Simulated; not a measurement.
# Timings for C5H7NSi2: r²SCAN, CCSD(T) and more

C5H7NSi2 (SMILES N#C[SiH]1C=CC([SiH3])=C1) has 15 atoms, and is taken here as neutral and with spin multiplicity 1. A run at the CCSD(T)/def2-SVP level (155 basis functions) needed 60 s, on 2 threads of an Intel Xeon at 2.7 GHz.

Neighbour distances include: Si–C 1.86 to 1.89 Å, C–N 1.16 Å, C–C 1.35 to 1.50 Å, Si–H 1.49 Å. Single points, computed with an electronic-structure code. Each run used 2 threads of an Intel Xeon at 2.7 GHz.
- MP2 (def2-TZVPP, 368 functions; 16 frozen orbitals): 32 s; energy −827.01101 hartree, correlation energy −1.19732 hartree
- CCSD(T) (def2-SVP, 155 functions; 16 frozen orbitals): 60 s; energy −826.42020 hartree, correlation energy −1.09153 hartree

No cost ratio is given, since the runs differ in settings.

Another geometry was used too. Neighbour distances include: Si–C 1.87 to 1.89 Å, C–N 1.15 Å, C–C 1.34 to 1.47 Å, Si–H 1.46 to 1.47 Å. Single point, run with an electronic-structure code. Settings: def2-SVP (155 functions); no search from other starts. r²SCAN-D4 took 2.6 s on 2 threads of an Intel Xeon at 2.7 GHz. Result: energy −827.86000 hartree, HOMO–LUMO gap 3.39 eV.

The CCSD(T)/def2-SVP run was launched with `dft run input.yaml --threads 2 --pin off --max-ram 5220MiB --events-out events.jsonl --progress --plain --runs-dir runs`.

Times are wall-clock times, each measured once on a shared host, where other jobs can slow it. The times of the program are those of a development build of December 2026. Unless noted, its times include a search for a lower state from other starts. Results belong to these settings; their convergence is not shown here.
